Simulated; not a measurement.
# Li16Te5Se3 at 2 levels of theory: results, times and hardware

The system is a periodic cell of composition Li16Te5Se3. A run at the HSE06 level (96 atoms, 1×1×1 k mesh) took 36 s, on one NVIDIA GB200 GPU and 8 threads of an Arm Neoverse V2. Every run below took under a minute.

Cell: 96 atoms, space group P1, edges of 12.522 Å, angles of 90°, 20.45 Å³ per atom. Single point with forces, populations and analysis of states, run with an electronic-structure code. Settings: plane waves to 420 eV with PAW; a 1×1×1 k mesh; no spin polarisation. HSE06 took 36 s on one NVIDIA GB200 GPU and 8 threads of an Arm Neoverse V2. Result: gap 3.20 eV, largest force 0.012 eV/Å.

Starting cell: 96 atoms, space group P1, edges of 12.508 Å, angles of 90°, 20.38 Å³ per atom. Relaxation of the atoms and part of the cell, run with an electronic-structure code. Further output: populations. Settings: plane waves to 420 eV with PAW; a 1×1×1 shifted k mesh; no spin polarisation; symmetry off. PBEsol took 6.4 s on one NVIDIA GB200 GPU and 8 threads of an Arm Neoverse V2. Result: relaxed volume 20.45 Å³/atom, gap 2.89 eV.

The HSE06 run was launched with `dft run in.yaml --threads 8 --pin off --max-ram 118750MiB --runs-dir r --events-out ev --progress --plain --backend cuda --devices 0, --max-vram 170GiB`.

Each time is the wall time of a single run on a shared host, where other jobs can slow it. Other jobs may have used the GPU too. The program was a development build of December 2026, and later builds may differ in speed. Gaps are read on the k mesh, which can miss the band edges. The results hold for the settings shown, and need not be converged.
